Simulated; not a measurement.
# CH10AsBSi: results and run times by method

CH10AsBSi (SMILES C[SiH2][BH2-][AsH3+]) has 14 atoms, and is taken here as neutral and with spin multiplicity 1. A run at the r²SCAN-D4/def2-SVP level (128 basis functions) took 7.9 s, on 2 threads of an Intel Xeon at 2.5 GHz (Skylake/Cascade Lake). Every run below took under ten seconds.

Neighbour distances include: B–As 2.04 Å, Si–C 1.91 Å, B–Si 1.99 Å, As–H 1.48 to 1.50 Å. Single points, run with an electronic-structure code. Hardware for each run: 2 threads of an Intel Xeon at 2.5 GHz (Skylake/Cascade Lake).
- r²SCAN-D4 (def2-SVP, 128 functions; no search from other starts): 7.9 s; energy −2593.81312 hartree
- HF (STO-3G, 47 functions): 2.1 s; energy −2562.47870 hartree

No cost ratio is given, since the runs differ in settings. A busy host probably lengthened the run of HF/STO-3G.

The r²SCAN-D4/def2-SVP run was launched with `dft run input.yaml --threads 2 --pin off --max-ram 4350MiB --events-out events.jsonl --progress --plain --runs-dir runs`.

Times are wall-clock times, each measured once on a shared host, where other jobs can slow it. The times of the program are those of a development build of December 2026. Unless noted, its times include a search for a lower state from other starts. Results belong to these settings; their convergence is not shown here.
